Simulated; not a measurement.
The cost of calculations on CH6BClOS

CH6BClOS has 11 atoms, and is taken here as neutral and with spin multiplicity 1. A geometry optimisation at the B3LYP-D4/def2-SVP level (108 basis functions) took 33 s, on 2 threads of an Arm Neoverse V1. Every run below took under a minute.

Neighbour distances at the start include: B–Cl 1.77 Å, B–S 1.87 Å, B–C 1.57 Å, S–H 1.35 Å. No bond of normal length joins CH4BClS and H2O, which come within 2.59 Å. Geometry optimisation, run with an electronic-structure code. Settings: def2-SVP (108 functions). B3LYP-D4 took 33 s on 2 threads of an Arm Neoverse V1. Result: energy −999.93967 hartree, dipole 1.84 D.

Neighbour distances at the start include: B–Cl 1.76 Å, B–S 1.86 Å, B–C 1.56 Å, S–H 1.33 Å. No bond of normal length joins CH4BClS and H2O, which come within 2.60 Å. Geometry optimisation, run with an electronic-structure code. Settings: 6-31G* (95 functions). BHLYP-D4 took 28 s on 2 threads of an AMD EPYC 7R43 (Zen 3). Result: energy −1000.14398 hartree, dipole 2.56 D.

The B3LYP-D4/def2-SVP run was launched with:
    dft run input.yaml --threads 2 --pin off --max-ram 3072MiB --backend cpu --events-out ev --progress --plain --runs-dir out

Each time is the wall time of a single run on a host shared with other jobs, which makes it rough. The times of the program are those of a development build of December 2026. Unless noted, its times include a search for a lower state from other starts. Results belong to these settings; their convergence is not shown here.
